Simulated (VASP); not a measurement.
# HfPtSn: results and run times by method

The system is a crystal of composition HfPtSn. A run at the r²SCAN level (3 atoms, 9×9×9 k mesh) needed 2.3 min in VASP, with 1 MPI rank on an Intel Xeon Platinum 8488C (Sapphire Rapids). Every run below took under five minutes.

Cell: 3 atoms, space group F-43m, edges of 4.529 Å, angles of 60°, 21.90 Å³ per atom. Single point, computed with VASP 6.6.1. Settings: plane waves to 500 eV with PAW (Hf_pv, Pt, Sn_d); a 9×9×9 k mesh; no spin polarisation. PBE took 55 s with 1 MPI rank on an AMD EPYC 7R13 (Zen 3). Result: no gap, pressure 6.3 GPa.

A busy host probably lengthened the run of PBE.

Another cell: 3 atoms, space group F-43m, edges of 4.604 Å, angles of 60°, 23.00 Å³ per atom. Single point, computed with VASP 6.6.1. Settings: plane waves to 550 eV with PAW (Hf_pv, Pt, Sn_d); a 9×9×9 k mesh; no spin polarisation. r²SCAN took 2.3 min with 1 MPI rank on an Intel Xeon Platinum 8488C (Sapphire Rapids). Result: no gap, pressure −6.4 GPa.

The time of r²SCAN includes a first step with PBE, which took 32 s.

Each step of the r²SCAN run was launched with `mpirun -np 1 vasp_std > vasp.out`.

Times are wall-clock times, each measured once on a host shared with other jobs, which makes it rough. Results belong to these settings; their convergence is not shown here.
